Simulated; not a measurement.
Timings for ScTlO2: PBE, HSE06 and more

The system is a crystal of composition ScTlO2. A run at the HSE06 level (4 atoms, 4×4×2 k mesh) took 12 s, on 4 threads of an Arm Neoverse V1. Every run below took under a minute.

Cell: 4 atoms, space group P4/mmm, edges of 3.484, 3.484 and 4.774 Å, angles of 90°, 14.48 Å³ per atom. Single points, computed with an electronic-structure code. Settings: no spin polarisation.

Method  Basis        k mesh  Gap (eV)  Pressure (GPa)  Wall time  Hardware                    Notes
PBE     PAW, 420 eV  6×6×4   none      2.9             0.79 s     4 threads, Arm Neoverse V1  also forces and stress
r²SCAN  PAW, 500 eV  6×6×4   none      –               34 s       4 threads, Arm Neoverse V2  also optical spectra
HSE06   PAW, 420 eV  4×4×2   none      −1.3            12 s       4 threads, Arm Neoverse V1  also forces, stress and fields on a grid

No ratio to PBE is drawn for r²SCAN or HSE06, since the runs differ in hardware or settings.

The HSE06 run was launched with:
    dft run input.yaml --threads 4 --pin off --max-ram 3686MiB --backend cpu --events-out ev --progress --plain --runs-dir out

Each time is the wall time of a single run on a shared host, where other jobs can slow it. The times of the program are those of a development build of December 2026. The 4×4×2 mesh is coarse, and a denser one would cost more. Results belong to these settings; their convergence is not shown here.
